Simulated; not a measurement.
# What PBE and HSE06 cost for In3BAs4

The system is a crystal of composition In3BAs4. A run at the HSE06 level (8 atoms, 4×2×4 k mesh) needed 2.7 min, on 4 threads of an Intel Xeon Platinum 8488C (Sapphire Rapids). Every run below took under five minutes.

Cell: 8 atoms, space group Pmm2, edges of 4.051, 8.180 and 5.849 Å, angles of 90°, 24.22 Å³ per atom. Single points with forces, stress and bands on a path, computed with an electronic-structure code. Settings: no spin polarisation. Each one ran with 4 threads of an Intel Xeon Platinum 8488C (Sapphire Rapids).
- PBE (plane waves to 420 eV with PAW; 6×4×4 mesh; also fields on a grid): 18 s; no gap, pressure 2.0 GPa, largest force 0.243 eV/Å
- r²SCAN (plane waves to 500 eV with PAW; 6×4×4 mesh): 14 s; gap 0.05 eV, pressure 0.0 GPa, largest force 0.003 eV/Å
- HSE06 (plane waves to 420 eV with PAW; 4×2×4 mesh; also fields on a grid): 2.7 min; gap 0.40 eV, pressure −0.3 GPa, largest force 0.128 eV/Å

No ratio to PBE is drawn for r²SCAN or HSE06, since the runs differ in settings.

Starting cell: 8 atoms, space group Pmm2, edges of 4.091, 8.268 and 5.911 Å, angles of 90°, 24.99 Å³ per atom. Relaxation of cell and atoms, run with an electronic-structure code. Settings: plane waves to 500 eV with PAW; a 6×4×4 k mesh; no spin polarisation. r²SCAN took 56 s on 4 threads of an Intel Xeon Platinum 8488C (Sapphire Rapids). Result: relaxed volume 24.22 Å³/atom, gap 0.05 eV.

The HSE06 run was launched with `dft run input.yaml --threads 4 --pin off --max-ram 6451MiB --backend cpu --events-out ev --progress --plain --runs-dir out`.

Times are wall-clock times, each measured once on a host shared with other jobs, which makes it rough. The times of the program are those of a development build of December 2026. Gaps are read on the k mesh, which can miss the band edges. The results hold for the settings shown, and need not be converged.
